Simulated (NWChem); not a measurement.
# What HF and B3LYP cost for GeSiH5SCl

GeSiH5SCl (SMILES Cl[SiH2][S][GeH3]) has 9 atoms, and is taken here as neutral and with spin multiplicity 1. A run at the B3LYP/6-31G* level (102 basis functions) finished in 31 s in NWChem, on 1 thread of an AMD EPYC 9R45 (Zen 5).

Neighbour distances include: Ge–S 2.23 Å, Si–Cl 2.05 Å, Si–S 2.12 Å, Ge–H 1.53 to 1.54 Å. Single points with forces, run with NWChem 7.3.0. Hardware for each run: 1 thread of an AMD EPYC 9R45 (Zen 5).
- HF (3-21G, 71 functions): 5.7 s; energy −3208.54329 hartree, HOMO–LUMO gap 13.13 eV, dipole 4.87 D
- B3LYP (6-31G*, 102 functions; Cartesian functions): 31 s; energy −3227.73899 hartree, HOMO–LUMO gap 6.61 eV, dipole 2.91 D

No ratio is drawn from the two times, since the runs differ in settings.

The B3LYP/6-31G* run was launched with `python run.py`.

Times are wall-clock times, each measured once on a host shared with other jobs, which makes it rough. The results hold for the settings shown, and need not be converged.
